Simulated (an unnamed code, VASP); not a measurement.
# The cost of calculations on K2SrH4

The system is a crystal of composition K2SrH4. A relaxation of cell and atoms at the r²SCAN+rVV10 level (7 atoms, 4×4×8 k mesh) needed 43 min in VASP, with 1 MPI rank on an AMD EPYC (Zen 3).

Starting cell: 7 atoms, space group P4/mmm, edges of 6.683, 6.683 and 3.276 Å, angles of 90°, 20.90 Å³ per atom. Relaxation of cell and atoms, run with VASP 6.6.1. Settings: plane waves to 550 eV with PAW (H, K_sv, Sr_sv); a 4×4×8 k mesh; no spin polarisation. r²SCAN+rVV10 took 43 min with 1 MPI rank on an AMD EPYC (Zen 3). Result: relaxed volume 21.20 Å³/atom, gap 2.05 eV.

The time of r²SCAN+rVV10 includes a first relaxation with PBE, which took 9.2 min.

Starting cell: 7 atoms, space group P1, edges of 7.055, 7.133 and 3.685 Å, angles of 88.9°, 90.9° and 89.7°, 26.48 Å³ per atom. Relaxation of cell and atoms, run with the unnamed code. Further output: fields on a grid. Settings: plane waves to 420 eV with PAW; a 4×4×6 k mesh; no spin polarisation; PBEsol. Result: relaxed volume 24.92 Å³/atom, gap 2.73 eV.

Each step of the r²SCAN+rVV10 run was launched with `mpirun -np 1 vasp_std > vasp.out`.

Each time is the wall time of a single run on a host shared with other jobs, which makes it rough. The unnamed code was a development build of December 2026. Gaps are read on the k mesh, which can miss the band edges. The results hold for the settings shown, and need not be converged.
